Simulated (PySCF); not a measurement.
# How long does WP04 take for C8H6S2?

C8H6S2 (SMILES Sc1ccc2ccsc2c1) has 16 atoms, and is taken here as neutral and with spin multiplicity 1. An NMR calculation at the WP04/6-31G* level (160 basis functions) took 24 s in PySCF, on 1 thread of an Arm Neoverse V1.

Neighbour distances: C–S 1.73 to 1.77 Å, C–C 1.35 to 1.43 Å, S–H 1.33 Å, C–H 1.07 to 1.08 Å. NMR calculation, computed with PySCF 2.14.0 (with in-house routines). Settings: 6-31G* (160 functions); density fitting. WP04 took 24 s on 1 thread of an Arm Neoverse V1. Result: mean C shielding 64.8 ppm, mean H shielding 26.49 ppm, HOMO–LUMO gap 4.39 eV.

Another geometry was used too. Neighbour distances: C–S 1.73 to 1.75 Å, C–C 1.35 to 1.43 Å, S–H 1.33 Å, C–H 1.08 Å. Single point, computed with PySCF 2.14.0 (with in-house routines). Settings: def2-SVP (178 functions); density fitting. B97-D took 29 s on 1 thread of an Arm Neoverse V1. Result: energy −1104.14952 hartree, HOMO–LUMO gap 3.45 eV, dipole 1.52 D.

Each time is the wall time of a single run on a shared host, where other jobs can slow it. The results hold for the settings shown, and need not be converged.
